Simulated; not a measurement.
# What PBE and HSE06 cost for C31NH

The system is a supercell of composition C31NH with a charge of −1 per cell. A run at the HSE06 level (33 atoms, 1×1×1 shifted k mesh) finished in 22 s, on 8 threads of an Arm Neoverse V1, building on an earlier run.

Cell: 33 atoms, edges of 6.186 Å, angles of 109.5°, 5.52 Å³ per atom. Single points with forces, computed with an electronic-structure code. Settings: a 1×1×1 shifted k mesh; spin-polarised; total moment held. Each run used 8 threads of an Arm Neoverse V1.

| Method | Basis | Gap (eV) | Largest force (eV/Å) | Net moment (μB) | Wall time | Notes |
| --- | --- | --- | --- | --- | --- | --- |
| LDA | PAW (an earlier set), 420 eV | 0.64 | 0.387 | 1.00 | 2.4 s |  |
| PBE | PAW (an earlier set), 550 eV | 0.89 | 0.017 | 1.00 | 3.3 s |  |
| r²SCAN | PAW (an earlier set), 500 eV | 1.55 | 0.634 | 1.00 | 5.8 s |  |
| HSE06 | PAW (an earlier set), 420 eV | 2.36 | 0.700 | 1.00 | 22 s | started from an earlier run; also populations, field gradients and analysis of states |

No ratio to PBE is drawn for r²SCAN or HSE06, since the runs differ in settings. The gap is 1.72 eV wider with HSE06 than with LDA. At one k point in this cell, the results of HSE06 may be off.

The HSE06 run was launched with `dft run input.yaml --threads 8 --pin off --max-ram 19783MiB --backend cpu --events-out ev --progress --plain --runs-dir out`.

Times are wall-clock times, each measured once on a shared host, where other jobs can slow it. The times of the program are those of a development build of December 2026. With spin, its times can include a search for a lower state. Gaps lie between the cell's highest filled and lowest empty level on the k mesh. The 1×1×1 mesh is coarse, and a denser one would cost more. The results hold for the settings shown, and need not be converged.
